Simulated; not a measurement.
# C2H5Si2: results and run times by method

C2H5Si2 has 9 atoms, and is taken here with a charge of +1 and with spin multiplicity 1. A run at the CCSD(T)/def2-TZVPP level (216 basis functions) finished in 61 s, on 2 threads of an Arm Neoverse V2.

Neighbour distances include: Si–Si 2.23 Å, Si–C 1.76 to 2.00 Å, C–C 1.33 Å, Si–H 1.47 to 1.49 Å. Single points, run with an electronic-structure code. Settings: def2-TZVPP (216 functions). Hardware for each run: 2 threads of an Arm Neoverse V2.

| Method | Energy (hartree) | Correlation energy (hartree) | HOMO–LUMO gap (eV) | Wall time | Notes |
| --- | --- | --- | --- | --- | --- |
| PBE-D4 | −657.47235 | – | – | 2.7 s |  |
| r²SCAN-D4 | −657.76645 | – | – | 4.7 s |  |
| B3LYP-D4 | −657.92358 | – | – | 3.1 s |  |
| PBE0-D4 | −657.52939 | – | 4.47 | 3.8 s |  |
| ωB97M-V | −657.78122 | – | – | 11 s |  |
| CCSD(T) | −656.79227 | −0.59970 | – | 61 s | 12 frozen orbitals |

With matching settings and hardware, r²SCAN-D4 took about 1.7 times as long as PBE-D4, ωB97M-V about 3.9 times and CCSD(T) about 22 times.

The CCSD(T) run was launched with `dft run in.yaml --threads 2 --pin off --events-out ev --progress --plain --max-ram 4352MiB`.

Times are wall-clock times, each measured once on a shared host, where other jobs can slow it. The program was a development build of December 2026, and later builds may differ in speed. Unless noted, its times include a search for a lower state from other starts. Results belong to these settings; their convergence is not shown here.
